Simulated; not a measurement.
# Timings for GeSi3H2: HF and r²SCAN

GeSi3H2 has 6 atoms, and is taken here as neutral and with spin multiplicity 1. A run at the r²SCAN-D4/def2-SVP level (96 basis functions) needed 1.9 s, on 1 thread of an Intel Xeon 6975P-C (Granite Rapids). Every run below took under ten seconds.

Neighbour distances: Ge–Si 2.63 to 2.77 Å, Si–Si 2.28 Å, Ge–H 1.71 Å, Si–H 1.53 Å. Single points, computed with an electronic-structure code. Hardware for each run: 1 thread of an Intel Xeon 6975P-C (Granite Rapids).

| Method | Basis | Energy (hartree) | HOMO–LUMO gap (eV) | Wall time | Notes |
| --- | --- | --- | --- | --- | --- |
| r²SCAN-D4 | def2-SVP (96 functions) | −2945.94814 | 1.04 | 1.9 s | no search from other starts |
| HF | STO-3G (47 functions) | −2909.51934 | – | 0.30 s |  |

No ratio is drawn from the two times, since the runs differ in settings.

The r²SCAN-D4/def2-SVP run was launched with `dft run input.yaml --threads 1 --pin off --max-ram 2610MiB --events-out events.jsonl --progress --plain --runs-dir runs`.

Times are wall-clock times, each measured once on a shared host, where other jobs can slow it. The program was a development build of December 2026, and later builds may differ in speed. Unless noted, its times include a search for a lower state from other starts. The results hold for the settings shown, and need not be converged.
